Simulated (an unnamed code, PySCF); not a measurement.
# The cost of calculations on CaO

CaO has 2 atoms, and is taken here with a charge of +1 and with spin multiplicity 2. A run at the full CI/STO-3G level (18 basis functions) took 2.4 s in the unnamed code, on 1 thread of an Arm Neoverse V1.

Neighbour distances: Ca–O 1.85 Å. Single points, run with the unnamed code. Settings: STO-3G (18 functions); unrestricted. Each one ran with 1 thread of an Arm Neoverse V1.

| Method | Energy (hartree) | Correlation energy (hartree) | Wall time | Notes |
| --- | --- | --- | --- | --- |
| BLYP | −744.49098 | – | 11 s |  |
| PBE | −744.22497 | – | 7.5 s |  |
| r²SCAN | −744.49905 | – | 40 s |  |
| HF | −743.56236 | – | 0.48 s |  |
| B3LYP | −744.53672 | – | 7.5 s |  |
| PBE0 | −744.30827 | – | 7.8 s |  |
| ωB97M-V | −744.59930 | – | 76 s |  |
| B2PLYP | −744.27073 | – | 15 s | 6 frozen orbitals |
| MP2 | −743.56942 | −0.00706 | 0.62 s | 6 frozen orbitals |
| RPA@PBE | −743.63271 | −0.13494 | 15 s | 6 frozen orbitals |
| CCSD(T) | −743.58209 | −0.01973 | 0.97 s | 6 frozen orbitals |
| CCSDT | −743.58351 | −0.02115 | 2.6 s | 6 frozen orbitals |
| CCSDT(Q) | −743.58353 | −0.02117 | 5.1 s | 6 frozen orbitals |
| full CI | −743.58323 | – | 2.4 s | 6 frozen orbitals |

No ratio to PBE is drawn for the higher levels, because of different settings or searches for a lower state. ⟨S²⟩ of the unrestricted determinant reaches 1.68, against 0.75 for a pure spin state. CCSDT(Q) lies 1.44 millihartree below CCSD(T). The T1 diagnostic reaches 0.074, so coupled cluster is less dependable here than usual.

The geometry is the same as above. Single points, run with PySCF 2.14.0. Settings: STO-3G (18 functions); unrestricted.

| Method | Energy (hartree) | Correlation energy (hartree) | Notes |
| --- | --- | --- | --- |
| PBE | −744.22498 | – |  |
| r²SCAN | −744.49312 | – |  |
| HF | −743.50799 | – |  |
| B3LYP | −744.53107 | – |  |
| B2PLYP | −744.26842 | – | 6 frozen orbitals |
| MP2 | −743.54847 | −0.04049 | 6 frozen orbitals |
| CISD | −743.55516 | −0.04717 | 6 frozen orbitals |
| CCSD(T) | −743.56418 | −0.05619 | 6 frozen orbitals |
| CCSDT | −743.56425 | −0.05626 | 6 frozen orbitals |

No ratio to PBE is drawn for the higher levels, because of a very short run. ⟨S²⟩ of the unrestricted determinant reaches 0.96, against 0.75 for a pure spin state.

The full CI run was launched with `dft run molecule.yaml --threads 1 --pin off --max-ram 2610MiB --events-out events.jsonl --progress --plain --runs-dir runs`.

Each time is the wall time of a single run on a shared host, where other jobs can slow it. The unnamed code was a development build of December 2026, and later builds may differ in speed. Unless noted, its times include a search for a lower state from other starts. Results belong to these settings; their convergence is not shown here.
